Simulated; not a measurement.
# Timings for C4H10SSi: HF and r²SCAN

C4H10SSi (SMILES CS[SiH]1CCC1) has 16 atoms, and is taken here as neutral and with spin multiplicity 1. A run at the r²SCAN-D4/def2-SVP level (142 basis functions) took 2.0 s, on 4 threads of an Arm Neoverse V2. Every run below took under ten seconds.

Neighbour distances include: Si–S 2.15 Å, C–S 1.82 Å, Si–C 1.91 Å, C–C 1.54 Å. Single points, computed with an electronic-structure code. Each one ran with 4 threads of an Arm Neoverse V2.
- r²SCAN-D4 (def2-SVP, 142 functions; no search from other starts): 2.0 s; energy −845.65415 hartree
- HF (STO-3G, 48 functions): 0.19 s; energy −834.26606 hartree

No cost ratio is given, since the runs differ in settings.

The r²SCAN-D4/def2-SVP run was launched with `dft run input.yaml --threads 4 --pin off --max-ram 7830MiB --events-out events.jsonl --progress --plain --runs-dir runs`.

Each time is the wall time of a single run on a shared host, where other jobs can slow it. The program was a development build of December 2026, and later builds may differ in speed. Unless noted, its times include a search for a lower state from other starts. The results hold for the settings shown, and need not be converged.
